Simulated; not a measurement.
# Timings for AlN: PBE and r²SCAN

The system is a crystal of composition AlN. A run at the r²SCAN level (8 atoms, 4×4×8 k mesh) finished in 19 s, on 1 thread of an Arm Neoverse V1. Every run below took under a minute.

Starting cell: 8 atoms, space group P4_3, edges of 5.554, 5.554 and 3.547 Å, angles of 90°, 13.68 Å³ per atom. Relaxation of cell and atoms, run with an electronic-structure code. Settings: plane waves to 420 eV with PAW; a 2×2×3 k mesh; no spin polarisation. PBE took 15 s on 1 thread of an Arm Neoverse V1. Result: relaxed volume 11.87 Å³/atom, gap 2.66 eV.

Another cell: 8 atoms, space group P4_3, edges of 5.621, 5.621 and 2.991 Å, angles of 90°, 11.81 Å³ per atom. Single point with forces and stress, run with an electronic-structure code. Settings: plane waves to 500 eV with PAW; a 4×4×8 k mesh; no spin polarisation. r²SCAN took 19 s on 1 thread of an Arm Neoverse V1. Result: gap 3.14 eV, pressure −4.3 GPa, largest force 0.169 eV/Å.

The r²SCAN run was launched with `dft run input.yaml --threads 1 --pin off --max-ram 2560MiB --backend cpu --events-out ev --progress --plain --runs-dir out`.

Times are wall-clock times, each measured once on a shared host, where other jobs can slow it. The program was a development build of December 2026, and later builds may differ in speed. Gaps are read on the k mesh, which can miss the band edges. The results hold for the settings shown, and need not be converged.
